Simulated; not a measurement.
# How long does PBE0 take for TiSi3?

TiSi3 has 4 atoms, and is taken here with a charge of −1 and with spin multiplicity 2. A run at the PBE0-D4/def2-TZVPD level (177 basis functions) took 18 s, on 4 threads of an Arm Neoverse V2, building on an earlier run.

Neighbour distances: Ti–Si 2.33 to 2.56 Å, Si–Si 2.36 to 2.70 Å. Single points, run with an electronic-structure code. Settings: def2-TZVPD (177 functions); unrestricted; no search from other starts; started from an earlier run. Hardware for each run: 4 threads of an Arm Neoverse V2.

| Method | Energy (hartree) | Wall time |
| --- | --- | --- |
| PBE-D4 | −1717.29493 | 6.0 s |
| r²SCAN-D4 | −1717.81565 | 29 s |
| PBE0-D4 | −1717.35587 | 18 s |

No ratio to PBE-D4 is drawn for r²SCAN-D4 or PBE0-D4, because of a start from an earlier run. The highest filled level lies above zero in at least one run, where the extra charge is then held only by the finite basis. ⟨S²⟩ of the unrestricted determinant reaches 1.07, against 0.75 for a pure spin state.

The PBE0-D4 run was launched with `dft run in.yaml --threads 4 --pin off --events-out ev --progress --plain --max-ram 3916MiB`.

Each time is the wall time of a single run on a host shared with other jobs, which makes it rough. The times of the program are those of a development build of December 2026. The results hold for the settings shown, and need not be converged.
